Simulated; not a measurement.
What HF and r²SCAN cost for C6H6BF

C6H6BF (SMILES C=CC1=CC(F)=CB1) has 14 atoms, and is taken here as neutral and with spin multiplicity 1. A run at the r²SCAN-D4/def2-SVP level (142 basis functions) needed 7.5 s, on 2 threads of an AMD EPYC (Zen 3). Every run below took under ten seconds.

Neighbour distances include: C–F 1.34 Å, C–C 1.33 to 1.47 Å, B–C 1.55 to 1.61 Å, C–H 1.08 Å. Single points, computed with an electronic-structure code. Each one ran with 2 threads of an AMD EPYC (Zen 3).

Method     Basis                     Energy (hartree)  HOMO–LUMO gap (eV)  Wall time  Notes
r²SCAN-D4  def2-SVP (142 functions)  −356.39761        1.72                7.5 s      no search from other starts
HF         STO-3G (46 functions)     −350.22752        –                   1.1 s

No cost ratio is given, since the runs differ in settings.

The r²SCAN-D4/def2-SVP run was launched with:
    dft run input.yaml --threads 2 --pin off --max-ram 5220MiB --events-out events.jsonl --progress --plain --runs-dir runs

Each time is the wall time of a single run on a shared host, where other jobs can slow it. The program was a development build of December 2026, and later builds may differ in speed. Unless noted, its times include a search for a lower state from other starts. Results belong to these settings; their convergence is not shown here.
